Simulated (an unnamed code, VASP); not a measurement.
# Timings for HfZnO3: PBE, HSE06 and more

The system is a crystal of composition HfZnO3. A run at the HSE06 level (5 atoms, 4×4×4 k mesh) took 1.7 min in the unnamed code, on one NVIDIA H100 GPU and 2 threads of an AMD EPYC 7R13 (Zen 3).

Cell: 5 atoms, space group Pm-3m, edges of 4.049 Å, angles of 90°, 13.28 Å³ per atom. Single points with forces, stress and bands on a path, computed with the unnamed code. Settings: no spin polarisation.
- PBE (plane waves to 420 eV with PAW; 6×6×6 mesh): 2.4 s on 2 threads of an AMD EPYC 7R13 (Zen 3); no gap, pressure 5.1 GPa
- r²SCAN (plane waves to 500 eV with PAW; 6×6×6 mesh): 3.6 s on 2 threads of an AMD EPYC 7R13 (Zen 3); no gap, pressure 0.0 GPa
- HSE06 (plane waves to 420 eV with PAW; 4×4×4 mesh; also fields on a grid): 1.7 min on one NVIDIA H100 GPU and 2 threads of an AMD EPYC 7R13 (Zen 3); no gap, pressure 0.1 GPa

No ratio to PBE is drawn for r²SCAN or HSE06, since the runs differ in hardware or settings.

Starting cell: 5 atoms, space group Pm-3m, edges of 4.047 Å, angles of 90°, 13.25 Å³ per atom. Relaxations of cell and atoms, computed with VASP 6.6.1. Settings: no spin polarisation.
- PBEsol (plane waves to 600 eV with PAW (Hf_pv, O, Zn); 10×10×10 mesh): relaxed volume 13.14 Å³/atom, no gap
- r²SCAN+rVV10 (plane waves to 660 eV with PAW (Hf_pv, O, Zn); 6×6×6 mesh): relaxed volume 13.04 Å³/atom, no gap

r²SCAN+rVV10 includes a first relaxation with PBE.

Each step of the r²SCAN+rVV10 run was launched with `mpirun -np 1 vasp_std > vasp.out`.

Times are wall-clock times, each measured once on a shared host, where other jobs can slow it. Other jobs may have used the GPU too. The times of the unnamed code are those of a development build of December 2026. The results hold for the settings shown, and need not be converged.
